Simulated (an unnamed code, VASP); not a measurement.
# What r²SCAN cost for NaLiCl2

The system is a crystal of composition NaLiCl2. A relaxation of cell and atoms at the r²SCAN+rVV10 level (8 atoms, 6×6×6 k mesh) finished in 3.0 min in the unnamed code, on 2 threads of an AMD EPYC 7R13 (Zen 3).

Starting cell: 8 atoms, space group I-42d, edges of 6.873 Å, angles of 128.5°, 128.5° and 75.8°, 24.15 Å³ per atom. Relaxation of cell and atoms, computed with the unnamed code. Settings: plane waves to 500 eV with PAW; a 6×6×6 k mesh; no spin polarisation. r²SCAN+rVV10 took 3.0 min on 2 threads of an AMD EPYC 7R13 (Zen 3). Result: relaxed volume 21.66 Å³/atom, gap 5.66 eV.

Another cell: 16 atoms, edges of 13.761, 6.879 and 6.882 Å, angles of 128.6°, 128.6° and 75.6°, 24.18 Å³ per atom. Single point with forces and stress, computed with VASP 6.6.1. Settings: plane waves to 750 eV with PAW (Cl, Li_sv, Na_pv); a 4×4×4 k mesh; no spin polarisation; PBEsol. Result: gap 5.12 eV, pressure 0.0 GPa.

The r²SCAN+rVV10 run was launched with `dft run input.yaml --threads 2 --pin off --max-ram 20275MiB --backend cpu --events-out ev --progress --plain --runs-dir out`.

Times are wall-clock times, each measured once on a shared host, where other jobs can slow it. The times of the unnamed code are those of a development build of December 2026. Gaps are read on the k mesh, which can miss the band edges. The results hold for the settings shown, and need not be converged.
